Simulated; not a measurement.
# The cost of calculations on CH3BSi

CH3BSi has 6 atoms, and is taken here with a charge of +1 and with spin multiplicity 2. A run at the CCSD(T)/def2-TZVP level (117 basis functions) needed 27 s, on 1 thread of an Arm Neoverse V1. Every run below took under a minute.

Neighbour distances include: Si–C 2.00 Å, B–Si 2.28 Å, B–C 1.48 Å, C–H 1.09 Å. Single points, run with an electronic-structure code. Settings: unrestricted. Each run used 1 thread of an Arm Neoverse V1.
- r²SCAN-D4 (def2-SVP, 61 functions; no search from other starts): 3.3 s; energy −353.62842 hartree
- HF (STO-3G, 22 functions): 0.16 s; energy −348.81611 hartree

No ratio is drawn from the two times, since the runs differ in settings.

Another geometry was used too. Neighbour distances include: Si–C 1.94 Å, B–Si 2.38 Å, B–C 1.47 Å, C–H 1.11 to 1.12 Å. Single point, computed with an electronic-structure code. Settings: def2-TZVP (117 functions); unrestricted. CCSD(T) (7 frozen orbitals) took 27 s on 1 thread of an Arm Neoverse V1. Result: energy −353.25981 hartree, correlation energy −0.36531 hartree.

The CCSD(T)/def2-TZVP run was launched with `dft run input.yaml --threads 1 --pin off --max-ram 2610MiB --events-out events.jsonl --progress --plain --runs-dir runs`.

Each time is the wall time of a single run on a shared host, where other jobs can slow it. The times of the program are those of a development build of December 2026. Unless noted, its times include a search for a lower state from other starts. Results belong to these settings; their convergence is not shown here.
